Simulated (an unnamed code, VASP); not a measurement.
# What r²SCAN cost for MgZn3S4

The system is a crystal of composition MgZn3S4. A relaxation of cell and atoms at the r²SCAN+rVV10 level (8 atoms, 6×6×6 k mesh) needed 55 min in VASP, with 1 MPI rank on an Intel Xeon.

Starting cell: 8 atoms, space group I-43m, edges of 5.524 Å, angles of 109.5°, 16.22 Å³ per atom. Relaxation of cell and atoms, run with VASP 6.6.1. Settings: plane waves to 660 eV with PAW (Mg, S, Zn); a 6×6×6 k mesh; no spin polarisation. r²SCAN+rVV10 took 55 min with 1 MPI rank on an Intel Xeon. Result: relaxed volume 16.59 Å³/atom, gap 0.15 eV.

The time of r²SCAN+rVV10 includes a first relaxation with PBE, which took 6.9 min.

Starting cell: 8 atoms, space group I-43m, edges of 5.952 Å, angles of 109.5°, 20.29 Å³ per atom. Relaxation of cell and atoms, run with the unnamed code. Further output: fields on a grid. Settings: plane waves to 420 eV with PAW; a 4×4×4 k mesh; no spin polarisation; PBEsol. Result: relaxed volume 16.22 Å³/atom, no gap.

Each step of the r²SCAN+rVV10 run was launched with `mpirun -np 1 vasp_std > vasp.out`.

Times are wall-clock times, each measured once on a host shared with other jobs, which makes it rough. The unnamed code was a development build of December 2026. Gaps are read on the k mesh, which can miss the band edges. Results belong to these settings; their convergence is not shown here.
